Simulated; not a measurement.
# What PBEsol and HSE06 cost for Be6Se3S3

The system is an interface cell of composition Be6Se3S3. A run at the HSE06+SOC level (12 atoms, 4×4×1 k mesh) took 1.7 min, on 7 threads of an Arm Neoverse V2.

Cell: 12 atoms, edges of 3.627, 3.627 and 14.567 Å, angles of 90°. Single point with forces, populations and analysis of states, run with an electronic-structure code. Settings: plane waves to 420 eV with PAW; a 4×4×1 k mesh; noncollinear spin. HSE06+SOC took 1.7 min on 7 threads of an Arm Neoverse V2. Result: gap 3.25 eV, largest force 0.024 eV/Å.

Another structure of this composition, at the start: 12 atoms, edges of 3.627, 3.627 and 14.623 Å, angles of 90°. Relaxation of the atoms and part of the cell, computed with an electronic-structure code. Further output: populations. Settings: plane waves to 420 eV with PAW; a 6×6×1 k mesh; no spin polarisation. PBEsol took 5.6 s on 7 threads of an Arm Neoverse V2. Result: gap 2.30 eV.

The HSE06+SOC run was launched with `dft run in.yaml --threads 7 --pin off --max-ram 13300MiB --runs-dir r --events-out ev --progress --plain`.

Each time is the wall time of a single run on a shared host, where other jobs can slow it. The times of the program are those of a development build of December 2026. With spin, its times can include a search for a lower state. Gaps lie between the cell's highest filled and lowest empty level on the k mesh. Results belong to these settings; their convergence is not shown here.
